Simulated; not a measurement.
# What PBEsol and HSE06 cost for Be13Zn3Se16

The system is a periodic cell of composition Be13Zn3Se16. A run at the HSE06 level (128 atoms, 1×1×1 k mesh) took 99 s, on one NVIDIA GB200 GPU and 8 threads of an Arm Neoverse V2. Every run below took under five minutes.

Cell: 128 atoms, space group P1, edges of 14.778 Å, angles of 60°, 17.83 Å³ per atom. Single point with forces, populations and analysis of states, computed with an electronic-structure code. Settings: plane waves to 420 eV with PAW; a 1×1×1 k mesh; no spin polarisation. HSE06 took 99 s on one NVIDIA GB200 GPU and 8 threads of an Arm Neoverse V2. Result: gap 3.42 eV, largest force 0.197 eV/Å.

Starting cell: 128 atoms, space group P1, edges of 14.778 Å, angles of 60°, 17.83 Å³ per atom. Its atoms' positions may differ from those above. Relaxation of the atoms and part of the cell, run with an electronic-structure code. Further output: populations. Settings: plane waves to 420 eV with PAW; a 1×1×1 shifted k mesh; no spin polarisation. PBEsol took 7.6 s on one NVIDIA GB200 GPU and 8 threads of an Arm Neoverse V2. Result: relaxed volume 17.83 Å³/atom, gap 3.12 eV.

The HSE06 run was launched with `dft run in.yaml --threads 8 --pin off --max-ram 118750MiB --runs-dir r --events-out ev --progress --plain --backend cuda --devices 0, --max-vram 170GiB`.

Times are wall-clock times, each measured once on a shared host, where other jobs can slow it. Other jobs may have used the GPU too. The program was a development build of December 2026, and later builds may differ in speed. Gaps are read on the k mesh, which can miss the band edges. The results hold for the settings shown, and need not be converged.
